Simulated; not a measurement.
The cost of calculations on C2H2Ga

C2H2Ga has 5 atoms, and is taken here as neutral and with spin multiplicity 2. A run at the CCSD(T)/def2-TZVPP level (138 basis functions) needed 83 s, on 2 threads of an Arm Neoverse V1. Every run below took under five minutes.

Neighbour distances: Ga–C 2.00 Å, C–C 1.31 Å, C–H 1.09 Å. Single points, computed with an electronic-structure code. Settings: def2-TZVPP (138 functions); unrestricted. Each one ran with 2 threads of an Arm Neoverse V1.

Method     Energy (hartree)  Correlation energy (hartree)  Wall time  Notes
PBE-D4     −2001.80419       –                             2.5 s
r²SCAN-D4  −2002.13519       –                             7.0 s
B3LYP-D4   −2002.25937       –                             3.8 s
PBE0-D4    −2001.84515       –                             4.2 s
ωB97M-V    −2002.05676       –                             13 s
CCSD(T)    −2000.62614       −0.52750                      83 s       11 frozen orbitals

No ratio to PBE-D4 is drawn for the higher levels, because of different settings or searches for a lower state. ⟨S²⟩ of the unrestricted determinant reaches 0.93, against 0.75 for a pure spin state.

The CCSD(T) run was launched with:
    dft run in.yaml --threads 2 --pin off --events-out ev --progress --plain --max-ram 4352MiB

Each time is the wall time of a single run on a host shared with other jobs, which makes it rough. The times of the program are those of a development build of December 2026. Unless noted, its times include a search for a lower state from other starts. Results belong to these settings; their convergence is not shown here.
